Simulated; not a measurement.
# How long does r²SCAN take for NiC2N4H2?

The system is a crystal of composition NiC2N4H2. A run at the r²SCAN level (18 atoms, 5×3×9 k mesh) finished in 3.1 min, on 2 threads of an Intel Xeon at 2.5 GHz (Skylake/Cascade Lake). Every run below took under five minutes.

Cell: 18 atoms, space group Pnnm, edges of 6.457, 8.768 and 3.230 Å, angles of 90°, 10.16 Å³ per atom. Single points with forces, stress, populations and field gradients, run with an electronic-structure code. Settings: a 5×3×9 k mesh; spin-polarised. Hardware for each run: 2 threads of an Intel Xeon at 2.5 GHz (Skylake/Cascade Lake).
- LDA (plane waves to 420 eV with PAW; also fields on a grid): 1.8 min; gap 0.67 eV, pressure −6.4 GPa, largest force 0.637 eV/Å, net moment 4.00 μB
- PBE+U (plane waves to 420 eV with PAW; U = 7 eV on Ni): 3.4 min; gap 3.11 eV, pressure 3.9 GPa, largest force 0.869 eV/Å, net moment 0.00 μB
- r²SCAN (plane waves to 500 eV with PAW): 3.1 min; gap 2.11 eV, pressure −2.3 GPa, largest force 0.994 eV/Å, net moment 4.00 μB

No ratio to PBE+U is drawn for r²SCAN, since the runs differ in settings. The forces show that the atoms are well away from equilibrium.

The r²SCAN run was launched with `dft run input.yaml --threads 2 --pin off --max-ram 5120MiB --backend cpu --events-out ev --progress --plain --runs-dir out`.

Each time is the wall time of a single run on a shared host, where other jobs can slow it. The times of the program are those of a development build of December 2026. With spin, its times can include a search for a lower state. Gaps are read on the k mesh, which can miss the band edges. Results belong to these settings; their convergence is not shown here.
